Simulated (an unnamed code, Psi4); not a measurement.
# The cost of calculations on C3H5

C3H5 (SMILES [CH]1CC1) has 8 atoms, and is taken here as neutral and with spin multiplicity 4, which need not be its ground state. A run at the CCSD(T)/def2-SVPD level (100 basis functions) finished in 2.1 min in the unnamed code, on 1 thread of an Arm Neoverse V2.

Neighbour distances: C–C 1.46 to 1.52 Å, C–H 1.08 to 1.09 Å. Single points, run with the unnamed code. Settings: def2-SVPD (100 functions); unrestricted. Each one ran with 1 thread of an Arm Neoverse V2.

| Method | Energy (hartree) | Correlation energy (hartree) | Wall time | Notes |
| --- | --- | --- | --- | --- |
| PBE | −116.67341 | – | 20 s |  |
| revPBE | −116.80700 | – | 21 s |  |
| r²SCAN | −116.76005 | – | 37 s |  |
| HF | −116.03897 | – | 11 s |  |
| B3LYP | −116.83336 | – | 22 s |  |
| CAM-B3LYP | −116.74829 | – | 26 s |  |
| PBE0 | −116.68614 | – | 24 s |  |
| MP2 | −116.41986 | −0.38089 | 12 s | 3 frozen orbitals |
| CCSD(T) | −116.47988 | −0.44092 | 2.1 min | 3 frozen orbitals |

No ratio to PBE is drawn for the higher levels, because of different settings or searches for a lower state. MP2 gives 86 % of the correlation energy of CCSD(T).

The geometry is the same as above. Single points, run with Psi4 1.11. Settings: def2-SVPD (100 functions); unrestricted.

| Method | Energy (hartree) | Dipole (D) | Hardware | Notes |
| --- | --- | --- | --- | --- |
| PBE | −116.67341 | 1.57 | 1 thread, Intel Xeon 6975P-C (Granite Rapids) |  |
| ωB97M-V | −116.72675 | 0.56 | 1 thread, Intel Xeon Platinum 8488C (Sapphire Rapids) |  |
| B2PLYP | −116.66934 | – | 1 thread, Intel Xeon Platinum 8488C (Sapphire Rapids) | 3 frozen orbitals; density fitting for correlation |

No ratio to PBE is drawn for ωB97M-V or B2PLYP, since the runs differ in hardware and settings.

The CCSD(T) run was launched with `dft run in.yaml --threads 1 --pin off --max-ram 2610MiB --events-out events.jsonl --progress --plain --runs-dir runs`.

Each time is the wall time of a single run on a shared host, where other jobs can slow it. The times of the unnamed code are those of a development build of December 2026. Unless noted, its times include a search for a lower state from other starts. Results belong to these settings; their convergence is not shown here.
